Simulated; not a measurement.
# The cost of calculations on Li3Br3

Li3Br3 has 6 atoms, and is taken here with a charge of −1 and with spin multiplicity 2. A run at the RPA@PBE/def2-TZVPD level (222 basis functions) took 12 s, on 4 threads of an Arm Neoverse V2, building on an earlier run. Every run below took under a minute.

Neighbour distances: Li–Br 2.44 to 2.45 Å, Li–Li 2.94 Å. Single points, run with an electronic-structure code. Settings: unrestricted; no search from other starts. Each one ran with 4 threads of an Arm Neoverse V2.

| Method | Basis | Energy (hartree) | Correlation energy (hartree) | Wall time | Notes |
| --- | --- | --- | --- | --- | --- |
| PBE-D4 | def2-TZVPD (222 functions) | −7744.16845 | – | 7.0 s | started from an earlier run; also forces |
| r²SCAN-D4 | def2-TZVPD (222 functions) | −7745.34532 | – | 17 s | started from an earlier run |
| HF | STO-3G (69 functions) | −7656.39216 | – | 0.55 s |  |
| LC-ωPBE | def2-TZVPD (222 functions) | −7744.29820 | – | 8.0 s | started from an earlier run |
| PBE0-D4 | def2-TZVPD (222 functions) | −7744.45478 | – | 13 s | started from an earlier run |
| r²SCANh-D4 | def2-TZVPD (222 functions) | −7745.34484 | – | 19 s | started from an earlier run |
| PBE-QIDH | def2-TZVPD (222 functions) | −7743.53974 | – | 16 s | 27 frozen orbitals; started from an earlier run |
| MP2 | def2-TZVPD (222 functions) | −7740.93878 | −0.96028 | 8.0 s | 27 frozen orbitals; started from an earlier run |
| RPA@PBE | def2-TZVPD (222 functions) | −7741.41882 | −1.49145 | 12 s | 27 frozen orbitals; started from an earlier run |

No ratio to PBE-D4/def2-TZVPD is drawn for the higher levels, since the runs differ in settings. The highest filled level lies above zero in at least one run, where the extra charge is then held only by the finite basis.

The RPA@PBE/def2-TZVPD run was launched with `dft run in.yaml --threads 4 --pin off --events-out ev --progress --plain --max-ram 4787MiB`.

Times are wall-clock times, each measured once on a host shared with other jobs, which makes it rough. The times of the program are those of a development build of December 2026. Results belong to these settings; their convergence is not shown here.
